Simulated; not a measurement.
# Al15N15F at 3 levels of theory: results, times and hardware

The system is a supercell of composition Al15N15F with a charge of +1 per cell. A run at the HSE06 level (31 atoms, 1×1×1 shifted k mesh) needed 6.5 s, on 8 threads of an Intel Xeon 6975P-C (Granite Rapids), building on an earlier run. Every run below took under ten seconds.

Cell: 31 atoms, edges of 6.260, 6.260 and 10.035 Å, angles of 90°, 90° and 120°, 10.98 Å³ per atom. Single points with forces, run with an electronic-structure code. Settings: a 1×1×1 shifted k mesh; no spin polarisation. Each one ran with 8 threads of an Intel Xeon 6975P-C (Granite Rapids).

| Method | Basis | Gap (eV) | Largest force (eV/Å) | Wall time | Notes |
| --- | --- | --- | --- | --- | --- |
| PBE | PAW (an earlier set), 550 eV | 2.56 | 0.013 | 1.6 s |  |
| r²SCAN | PAW (an earlier set), 500 eV | 2.89 | 0.250 | 1.9 s |  |
| HSE06 | PAW (an earlier set), 420 eV | 3.85 | 0.440 | 6.5 s | started from an earlier run; also populations and analysis of states |

No ratio to PBE is drawn for r²SCAN or HSE06, since the runs differ in settings.

The HSE06 run was launched with `dft run input.yaml --threads 8 --pin off --max-ram 19783MiB --backend cpu --events-out ev --progress --plain --runs-dir out`.

Times are wall-clock times, each measured once on a host shared with other jobs, which makes it rough. The times of the program are those of a development build of December 2026. Gaps lie between the cell's highest filled and lowest empty level on the k mesh. The 1×1×1 mesh is coarse, and a denser one would cost more. Results belong to these settings; their convergence is not shown here.
